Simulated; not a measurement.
# The cost of calculations on AlSiHO2

AlSiHO2 (SMILES O=[Si-][Al+][OH]) has 5 atoms, and is taken here as neutral and with spin multiplicity 1. A run at the r²SCAN-D4/def2-SVP level (69 basis functions) took 1.7 s, on 1 thread of an Arm Neoverse V1. Every run below took under ten seconds.

Neighbour distances: Al–Si 2.47 Å, Si–O 1.52 Å, Al–O 1.66 Å, O–H 0.95 Å. Single points, computed with an electronic-structure code. Each one ran with 1 thread of an Arm Neoverse V1.

| Method | Basis | Energy (hartree) | Wall time | Notes |
| --- | --- | --- | --- | --- |
| r²SCAN-D4 | def2-SVP (69 functions) | −682.55947 | 1.7 s | no search from other starts |
| HF | STO-3G (29 functions) | −672.78016 | 0.14 s |  |

No cost ratio is given, since the runs differ in settings.

The r²SCAN-D4/def2-SVP run was launched with `dft run input.yaml --threads 1 --pin off --max-ram 2610MiB --events-out events.jsonl --progress --plain --runs-dir runs`.

Times are wall-clock times, each measured once on a host shared with other jobs, which makes it rough. The program was a development build of December 2026, and later builds may differ in speed. Unless noted, its times include a search for a lower state from other starts. The results hold for the settings shown, and need not be converged.
